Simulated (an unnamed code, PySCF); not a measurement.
# Timings for C5H7FGe: r²SCAN and more

C5H7FGe (SMILES C[C]1=CC(F)=[CH][GeH2]1) has 14 atoms, and is taken here as neutral and with spin multiplicity 1.

Neighbour distances include: Ge–C 1.94 to 1.97 Å, C–F 1.35 Å, C–C 1.34 to 1.49 Å, Ge–H 1.50 Å. Single points, run with the unnamed code. Each run used 4 threads of an Arm Neoverse V1.
- r²SCAN-D4 (def2-SVP, 151 functions; no search from other starts): 2.4 s; energy −2370.89749 hartree
- HF (STO-3G, 55 functions): 0.26 s; energy −2340.86685 hartree

Neighbour distances include: Ge–C 1.94 to 1.97 Å, C–F 1.35 Å, C–C 1.34 to 1.49 Å, Ge–H 1.50 Å. TDDFT calculation with polarisability and fields on a grid, computed with PySCF 2.14.0 (with in-house routines). Settings: def2-SVPD (217 functions); density fitting; PBE0 (6 singlets and 2 triplets). Result: lowest singlet excitation 4.35 eV, HOMO–LUMO gap 5.19 eV.

The r²SCAN-D4/def2-SVP run was launched with `dft run input.yaml --threads 4 --pin off --max-ram 7830MiB --events-out events.jsonl --progress --plain --runs-dir runs`.

Each time is the wall time of a single run on a host shared with other jobs, which makes it rough. The times of the unnamed code are those of a development build of December 2026. Unless noted, its times include a search for a lower state from other starts. The results hold for the settings shown, and need not be converged.
